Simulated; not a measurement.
# How long does CCSD(T) take for TcO3F?

TcO3F has 5 atoms, and is taken here as neutral and with spin multiplicity 1. A run at the CCSD(T)/def2-TZVPP level (180 basis functions) needed 3.0 min, on 2 threads of an Arm Neoverse V1, building on an earlier run.

Neighbour distances: Tc–F 1.83 Å, Tc–O 1.67 Å. Single points, run with an electronic-structure code. Settings: no search from other starts; core potential; started from an earlier run. Hardware for each run: 2 threads of an Arm Neoverse V1.

| Method | Basis | Energy (hartree) | Correlation energy (hartree) | HOMO–LUMO gap (eV) | Wall time | Notes |
| --- | --- | --- | --- | --- | --- | --- |
| PBE-D4 | def2-TZVP (164 functions) | −406.34263 | – | 3.90 | 2.2 s |  |
| B97M-V | def2-TZVP (164 functions) | −406.48338 | – | 4.33 | 9.5 s |  |
| r²SCAN-D4 | def2-TZVP (164 functions) | −406.50092 | – | 4.22 | 4.4 s |  |
| BHLYP-D4 | def2-TZVP (164 functions) | −406.22222 | – | 8.50 | 3.4 s |  |
| HSE06-D4 | def2-TZVP (164 functions) | −406.20195 | – | 5.37 | 3.1 s |  |
| PBE0-D4 | def2-TZVP (164 functions) | −406.21483 | – | 6.15 | 2.8 s |  |
| B2PLYP | def2-TZVP (164 functions) | −406.30048 | – | – | 6.0 s | 4 frozen orbitals |
| MP2 | def2-TZVP (164 functions) | −405.83784 | −1.68718 | – | 4.1 s | 4 frozen orbitals |
| RPA@PBE | def2-TZVP (164 functions) | −406.26782 | −2.21211 | – | 5.5 s | 4 frozen orbitals |
| CCSD(T) | def2-TZVPP (180 functions) | −405.87232 | −1.70614 | – | 3.0 min | 4 frozen orbitals |

No ratio to PBE-D4/def2-TZVP is drawn for the higher levels, because of different settings or a start from an earlier run.

The CCSD(T)/def2-TZVPP run was launched with `dft run in.yaml --threads 2 --pin off --events-out ev --progress --plain --max-ram 4352MiB`.

Times are wall-clock times, each measured once on a shared host, where other jobs can slow it. The times of the program are those of a development build of December 2026. The results hold for the settings shown, and need not be converged.
